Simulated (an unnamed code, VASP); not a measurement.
How long does r²SCAN take for BaCd3Se4?

The system is a crystal of composition BaCd3Se4. A run at the r²SCAN level (8 atoms, 6×8×6 k mesh) needed 40 min in VASP, with 1 MPI rank on an Intel Xeon.

Starting cell: 8 atoms, space group P2/m, edges of 7.161, 4.232 and 7.352 Å, angles of 90°, 97.9° and 90°, 27.59 Å³ per atom. Relaxation of cell and atoms, run with the unnamed code. Further output: fields on a grid. Settings: plane waves to 420 eV with PAW; a 6×8×6 k mesh; no spin polarisation; PBE. Result: relaxed volume 27.44 Å³/atom, gap 0.44 eV.

Another cell: 8 atoms, space group P2/m, edges of 7.213, 4.180 and 7.334 Å, angles of 90°, 96.9° and 90°, 27.44 Å³ per atom. Single point with forces and stress, run with VASP 6.6.1. Settings: plane waves to 520 eV with PAW (Ba_sv, Cd, Se); a 6×8×6 k mesh; no spin polarisation. r²SCAN took 40 min with 1 MPI rank on an Intel Xeon. Result: gap 0.89 eV, pressure −0.7 GPa, largest force 0.110 eV/Å.

The time of r²SCAN includes a first step with PBE, which took 11 min.

Each step of the r²SCAN run was launched with:
    mpirun -np 1 vasp_std > vasp.out

Each time is the wall time of a single run on a host shared with other jobs, which makes it rough. Gaps are read on the k mesh, which can miss the band edges. Results belong to these settings; their convergence is not shown here.
